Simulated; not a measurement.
# How long does CCSD(T) take for C4H8K?

C4H8K has 13 atoms, and is taken here with a charge of +1 and with spin multiplicity 1. A run at the CCSD(T)/def2-SVP level (120 basis functions) needed 16 s, on 2 threads of an Arm Neoverse V1. Every run below took under a minute.

Neighbour distances: K–C 3.11 to 3.43 Å, C–C 1.34 to 1.53 Å, C–H 1.09 to 1.10 Å. Single points, computed with an electronic-structure code. Each one ran with 2 threads of an Arm Neoverse V1.

| Method | Basis | Energy (hartree) | Correlation energy (hartree) | Wall time | Notes |
| --- | --- | --- | --- | --- | --- |
| MP2 | def2-TZVPP (269 functions) | −756.02524 | −0.83742 | 7.8 s | 9 frozen orbitals |
| CCSD(T) | def2-SVP (120 functions) | −755.62611 | −0.68414 | 16 s | 9 frozen orbitals |

No ratio is drawn from the two times, since the runs differ in settings.

The CCSD(T)/def2-SVP run was launched with `dft run input.yaml --threads 2 --pin off --max-ram 4350MiB --events-out events.jsonl --progress --plain --runs-dir runs`.

Each time is the wall time of a single run on a shared host, where other jobs can slow it. The program was a development build of December 2026, and later builds may differ in speed. Unless noted, its times include a search for a lower state from other starts. Results belong to these settings; their convergence is not shown here.
